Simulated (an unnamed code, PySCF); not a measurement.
# How long does CCSD(T) take for CH5ClSSi?

CH5ClSSi (SMILES C[SiH](S)Cl) has 9 atoms, and is taken here as neutral and with spin multiplicity 1. A run at the CCSD(T)/def2-SVP level (93 basis functions) needed 21 s in the unnamed code, on 1 thread of an Arm Neoverse V2.

Neighbour distances include: Si–Cl 2.06 Å, Si–S 2.13 Å, Si–C 1.85 Å, S–H 1.34 Å. Single points, computed with the unnamed code. Settings: def2-SVP (93 functions). Hardware for each run: 1 thread of an Arm Neoverse V2.

| Method | Energy (hartree) | Correlation energy (hartree) | HOMO–LUMO gap (eV) | Wall time | Notes |
| --- | --- | --- | --- | --- | --- |
| PBE | −1188.12273 | – | 6.03 | 7.5 s |  |
| revPBE | −1188.46331 | – | 6.06 | 7.2 s |  |
| r²SCAN | −1188.59493 | – | 6.71 | 16 s |  |
| HF | −1186.44786 | – | 14.63 | 2.9 s |  |
| B3LYP | −1188.74870 | – | 7.74 | 8.7 s |  |
| PBE0 | −1188.23875 | – | 8.29 | 9.9 s |  |
| ωB97M-V | −1188.60681 | – | 12.43 | 80 s |  |
| B2PLYP | −1188.22800 | – | – | 13 s | 16 frozen orbitals |
| MP2 | −1186.95384 | −0.50598 | – | 3.6 s | 16 frozen orbitals |
| RPA@PBE | −1187.27924 | −0.86535 | – | 11 s | 16 frozen orbitals |
| CCSD(T) | −1187.02395 | −0.57610 | – | 21 s | 16 frozen orbitals |

With matching settings and hardware, B2PLYP took about 1.7 times as long as PBE, MP2 about 0.48 times and RPA@PBE about 1.5 times. A ratio under one can come from fewer iterations or a quieter host. No ratio to PBE is drawn for CCSD(T), since the runs differ in settings. MP2 gives 88 % of the correlation energy of CCSD(T).

The geometry is the same as above. Single points with forces, run with PySCF 2.14.0. Hardware for each run: 1 thread of an Intel Xeon at 2.5 GHz (Skylake/Cascade Lake).

| Method | Basis | Energy (hartree) | Correlation energy (hartree) | HOMO–LUMO gap (eV) | Dipole (D) | Notes |
| --- | --- | --- | --- | --- | --- | --- |
| PBE | cc-pVTZ (202 functions) | −1188.58563 | – | 5.82 | 1.97 |  |
| HF | def2-SVP (93 functions) | −1186.44786 | – | 14.63 | 2.18 |  |
| PBE0 | def2-SVP (93 functions) | −1188.23875 | – | 8.28 | 2.11 |  |
| MP2 | def2-SVPD (138 functions) | −1187.00739 | −0.54200 | – | – | 16 frozen orbitals |

The CCSD(T)/def2-SVP run was launched with `dft run run.yaml --threads 1 --pin off --max-ram 2610MiB --events-out events.jsonl --progress --plain --runs-dir runs`.

Times are wall-clock times, each measured once on a shared host, where other jobs can slow it. The unnamed code was a development build of December 2026, and later builds may differ in speed. Unless noted, its times include a search for a lower state from other starts. The results hold for the settings shown, and need not be converged.
